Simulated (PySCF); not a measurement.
# The cost of calculations on C5H11NSi

C5H11NSi (SMILES [SiH3]CC1=CCNC1) has 18 atoms, and is taken here as neutral and with spin multiplicity 1. An NMR calculation at the PBE0/pcSseg-1 level (181 basis functions) finished in 31 s in PySCF, on 1 thread of an Arm Neoverse V1. Every run below took under a minute.

Neighbour distances include: Si–C 1.91 Å, C–N 1.46 to 1.47 Å, C–C 1.33 to 1.51 Å, Si–H 1.46 Å. NMR calculations, run with PySCF 2.14.0 (with in-house routines). Settings: density fitting. Hardware for each run: 1 thread of an Arm Neoverse V1.
- PBE0 (pcSseg-1, 181 functions; also field gradients and fields on a grid): 31 s; mean C shielding 103.5 ppm, mean H shielding 28.33 ppm, HOMO–LUMO gap 6.85 eV
- WP04 (def2-SVPD, 232 functions): 22 s; mean C shielding 107.4 ppm, mean H shielding 28.97 ppm, HOMO–LUMO gap 5.97 eV

No ratio is drawn from the two times, since the runs differ in settings.

Each time is the wall time of a single run on a host shared with other jobs, which makes it rough. The results hold for the settings shown, and need not be converged.
